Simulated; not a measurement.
# The cost of calculations on InI3

InI3 has 4 atoms, and is taken here as neutral and with spin multiplicity 3, which need not be its ground state. A run at the PBE0-D4/def2-TZVP level (200 basis functions) took 17 s, on 2 threads of an AMD EPYC 7R13 (Zen 3).

Neighbour distances: In–I 2.66 Å. Single points, run with an electronic-structure code. Settings: def2-TZVP (200 functions); unrestricted; no search from other starts; core potential. Each one ran with 2 threads of an AMD EPYC 7R13 (Zen 3).
- PBE-D4 (started from an earlier run): 6.5 s; energy −1083.30091 hartree
- r²SCAN-D4 (started from an earlier run): 15 s; energy −1083.74376 hartree
- PBE0-D4: 17 s; energy −1083.36005 hartree

No ratio to PBE-D4 is drawn for r²SCAN-D4 or PBE0-D4, because of different settings or a start from an earlier run.

The PBE0-D4 run was launched with `dft run in.yaml --threads 2 --pin off --events-out ev --progress --plain --max-ram 22528MiB --backend cpu`.

Times are wall-clock times, each measured once on a host shared with other jobs, which makes it rough. The times of the program are those of a development build of December 2026. The results hold for the settings shown, and need not be converged.
